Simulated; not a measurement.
# InGaSiH4O: results and run times by method

InGaSiH4O has 8 atoms, and is taken here as neutral and with spin multiplicity 1. A run at the r²SCAN-D4/def2-SVP level (110 basis functions) finished in 2.3 s, on 2 threads of an Intel Xeon Platinum 8259CL (Cascade Lake). Every run below took under ten seconds.

Neighbour distances: Si–O 1.53 Å, Si–H 1.46 to 1.47 Å. No bond of normal length joins its 5 pieces, which come within 2.38 Å. Single points, computed with an electronic-structure code. Hardware for each run: 2 threads of an Intel Xeon Platinum 8259CL (Cascade Lake).
- r²SCAN-D4 (def2-SVP, 110 functions; no search from other starts; core potential): 2.3 s; energy −2481.66452 hartree, HOMO–LUMO gap 2.64 eV
- HF (STO-3G, 63 functions): 5.4 s; energy −7945.16728 hartree

No cost ratio is given, since the runs differ in settings.

The r²SCAN-D4/def2-SVP run was launched with `dft run input.yaml --threads 2 --pin off --max-ram 4350MiB --events-out events.jsonl --progress --plain --runs-dir runs`.

Each time is the wall time of a single run on a shared host, where other jobs can slow it. The times of the program are those of a development build of December 2026. Unless noted, its times include a search for a lower state from other starts. The results hold for the settings shown, and need not be converged.
